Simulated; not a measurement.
# C7H4N2O at 3 levels of theory: results, times and hardware

C7H4N2O (SMILES C#Cc1ncc(C=O)cn1) has 14 atoms, and is taken here as neutral and with spin multiplicity 1. A run at the CCSD(T)/def2-SVP level (160 basis functions) needed 3.5 min, on 2 threads of an Intel Xeon at 2.5 GHz (Skylake/Cascade Lake).

Neighbour distances: C–O 1.21 Å, C–N 1.33 to 1.35 Å, C–C 1.22 to 1.48 Å, C–H 1.08 to 1.12 Å. Single points, computed with an electronic-structure code. Each run used 2 threads of an Intel Xeon at 2.5 GHz (Skylake/Cascade Lake).
- MP2 (def2-TZVPP, 366 functions; 10 frozen orbitals): 69 s; energy −452.92523 hartree, correlation energy −1.67517 hartree
- CCSD(T) (def2-SVP, 160 functions; 10 frozen orbitals): 3.5 min; energy −452.20846 hartree, correlation energy −1.47103 hartree

No ratio is drawn from the two times, since the runs differ in settings.

Another geometry was used too. Neighbour distances: C–O 1.20 Å, C–N 1.31 to 1.33 Å, C–C 1.20 to 1.47 Å, C–H 1.05 to 1.11 Å. Single point, run with an electronic-structure code. Settings: def2-SVP (160 functions); no search from other starts. r²SCAN-D4 took 7.5 s on 2 threads of an Intel Xeon at 2.5 GHz (Skylake/Cascade Lake). Result: energy −453.19720 hartree, HOMO–LUMO gap 2.93 eV.

The CCSD(T)/def2-SVP run was launched with `dft run input.yaml --threads 2 --pin off --max-ram 5220MiB --events-out events.jsonl --progress --plain --runs-dir runs`.

Each time is the wall time of a single run on a shared host, where other jobs can slow it. The program was a development build of December 2026, and later builds may differ in speed. Unless noted, its times include a search for a lower state from other starts. Results belong to these settings; their convergence is not shown here.
